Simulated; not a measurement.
# Timings for C2H2KLi: HF and r²SCAN

C2H2KLi has 6 atoms, and is taken here as neutral and with spin multiplicity 1. A run at the r²SCAN-D4/def2-SVP level (71 basis functions) finished in 2.3 s, on 1 thread of an Arm Neoverse V1.

Neighbour distances include: K–C 2.52 Å, K–Li 3.08 Å, C–C 1.21 Å, Li–C 2.13 to 2.41 Å. Single points, run with an electronic-structure code. Each run used 1 thread of an Arm Neoverse V1.

| Method | Basis | Energy (hartree) | Wall time | Notes |
| --- | --- | --- | --- | --- |
| r²SCAN-D4 | def2-SVP (71 functions) | −684.55302 | 2.3 s | no search from other starts |
| HF | STO-3G (30 functions) | −676.32230 | 0.18 s |  |

No ratio is drawn from the two times, since the runs differ in settings.

The r²SCAN-D4/def2-SVP run was launched with `dft run input.yaml --threads 1 --pin off --max-ram 2610MiB --events-out events.jsonl --progress --plain --runs-dir runs`.

Each time is the wall time of a single run on a shared host, where other jobs can slow it. The program was a development build of December 2026, and later builds may differ in speed. Unless noted, its times include a search for a lower state from other starts. Results belong to these settings; their convergence is not shown here.
